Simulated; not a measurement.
C2H3AlO at 2 levels of theory: results, times and hardware

C2H3AlO (SMILES C=[CH][Al+][O-]) has 7 atoms, and is taken here as neutral and with spin multiplicity 1. A run at the r²SCAN-D4/def2-SVP level (75 basis functions) needed 1.2 s, on 1 thread of an Intel Xeon Platinum 8488C (Sapphire Rapids). Every run below took under ten seconds.

Neighbour distances: Al–O 1.57 Å, Al–C 1.99 Å, C–C 1.34 Å, C–H 1.08 to 1.09 Å. Single points, computed with an electronic-structure code. Each one ran with 1 thread of an Intel Xeon Platinum 8488C (Sapphire Rapids).

Method     Basis                    Energy (hartree)  Wall time  Notes
r²SCAN-D4  def2-SVP (75 functions)  −395.31875        1.2 s      no search from other starts
HF         STO-3G (27 functions)    −389.28825        0.14 s

No cost ratio is given, since the runs differ in settings.

The r²SCAN-D4/def2-SVP run was launched with:
    dft run input.yaml --threads 1 --pin off --max-ram 2610MiB --events-out events.jsonl --progress --plain --runs-dir runs

Times are wall-clock times, each measured once on a host shared with other jobs, which makes it rough. The program was a development build of December 2026, and later builds may differ in speed. Unless noted, its times include a search for a lower state from other starts. Results belong to these settings; their convergence is not shown here.
